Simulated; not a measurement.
# How long does CCSD(T) take for C5H4N2S?

C5H4N2S (SMILES N#Cc1csc(N)c1) has 12 atoms, and is taken here as neutral and with spin multiplicity 1. A run at the CCSD(T)/def2-SVP level (136 basis functions) finished in 26 s, on 4 threads of an Arm Neoverse V1.

Neighbour distances include: C–S 1.72 to 1.75 Å, C–N 1.17 to 1.38 Å, C–C 1.38 to 1.43 Å, N–H 1.01 Å. Single points, computed with an electronic-structure code. Hardware for each run: 4 threads of an Arm Neoverse V1.

| Method | Basis | Energy (hartree) | Correlation energy (hartree) | Wall time | Notes |
| --- | --- | --- | --- | --- | --- |
| MP2 | def2-TZVPP (315 functions) | −699.53891 | −1.34769 | 10 s | 12 frozen orbitals |
| CCSD(T) | def2-SVP (136 functions) | −698.89063 | −1.18180 | 26 s | 12 frozen orbitals |

No cost ratio is given, since the runs differ in settings.

Another geometry was used too. Neighbour distances include: C–S 1.72 to 1.75 Å, C–N 1.15 to 1.37 Å, C–C 1.36 to 1.42 Å, N–H 1.01 Å. Single point, run with an electronic-structure code. Settings: def2-SVP (136 functions); no search from other starts. r²SCAN-D4 took 2.2 s on 4 threads of an Arm Neoverse V1. Result: energy −700.06141 hartree.

The CCSD(T)/def2-SVP run was launched with `dft run input.yaml --threads 4 --pin off --max-ram 7830MiB --events-out events.jsonl --progress --plain --runs-dir runs`.

Each time is the wall time of a single run on a host shared with other jobs, which makes it rough. The times of the program are those of a development build of December 2026. Unless noted, its times include a search for a lower state from other starts. The results hold for the settings shown, and need not be converged.
